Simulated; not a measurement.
# LiB7 at 8 levels of theory: results, times and hardware

LiB7 has 8 atoms, and is taken here with a charge of −1 and with spin multiplicity 2. A run at the MP2/def2-TZVPD level (276 basis functions) took 13 s, on 4 threads of an Arm Neoverse V1, building on an earlier run.

Neighbour distances: B–B 1.53 to 1.91 Å, Li–B 2.24 to 2.37 Å. Single points, computed with an electronic-structure code. Settings: unrestricted; no search from other starts. Hardware for each run: 4 threads of an Arm Neoverse V1.

| Method | Basis | Energy (hartree) | Correlation energy (hartree) | Wall time | Notes |
| --- | --- | --- | --- | --- | --- |
| PBE-D4 | def2-TZVPD (276 functions) | −181.07132 | – | 36 s | started from an earlier run; also forces |
| B97M-V | def2-TZVPD (276 functions) | −181.47723 | – | 61 s | started from an earlier run |
| r²SCAN-D4 | def2-TZVPD (276 functions) | −181.24462 | – | 16 s | started from an earlier run |
| HF | STO-3G (40 functions) | −177.50299 | – | 0.20 s |  |
| B3LYP-D4 | def2-TZVPD (276 functions) | −181.37911 | – | 34 s | started from an earlier run |
| PBE0-D4 | def2-TZVPD (276 functions) | −181.09289 | – | 28 s | started from an earlier run |
| ωB97X-V | def2-TZVPD (276 functions) | −181.27347 | – | 86 s | started from an earlier run |
| MP2 | def2-TZVPD (276 functions) | −180.73650 | −0.68614 | 13 s | 7 frozen orbitals; started from an earlier run |

No ratio to PBE-D4/def2-TZVPD is drawn for the higher levels, since the runs differ in settings. The highest filled level lies above zero in at least one run, where the extra charge is then held only by the finite basis. ⟨S²⟩ of the unrestricted determinant reaches 2.14, against 0.75 for a pure spin state.

The MP2/def2-TZVPD run was launched with `dft run in.yaml --threads 4 --pin off --events-out ev --progress --plain --max-ram 4787MiB`.

Times are wall-clock times, each measured once on a host shared with other jobs, which makes it rough. The program was a development build of December 2026, and later builds may differ in speed. Results belong to these settings; their convergence is not shown here.
